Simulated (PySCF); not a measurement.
# The cost of calculations on C12H14

C12H14 (SMILES C1=CC2C3C(C4CCC4)=CC1C23) has 26 atoms, and is taken here as neutral and with spin multiplicity 1. An NMR calculation at the PBE0/pcSseg-1 level (274 basis functions) needed 49 s in PySCF, on 2 threads of an Intel Xeon Platinum 8488C (Sapphire Rapids). Every run below took under five minutes.

Neighbour distances: C–C 1.35 to 1.58 Å, C–H 1.09 to 1.10 Å. NMR calculations, run with PySCF 2.14.0 (with in-house routines). Settings: pcSseg-1 (274 functions); density fitting. Each one ran with 2 threads of an Intel Xeon Platinum 8488C (Sapphire Rapids).
- KT2: 68 s; mean C shielding 114.8 ppm, mean H shielding 28.19 ppm, HOMO–LUMO gap 4.46 eV
- PBE0 (also field gradients): 49 s; mean C shielding 113.4 ppm, mean H shielding 28.35 ppm, HOMO–LUMO gap 6.45 eV

No cost ratio is given, since the runs differ in settings.

Each time is the wall time of a single run on a shared host, where other jobs can slow it. Results belong to these settings; their convergence is not shown here.
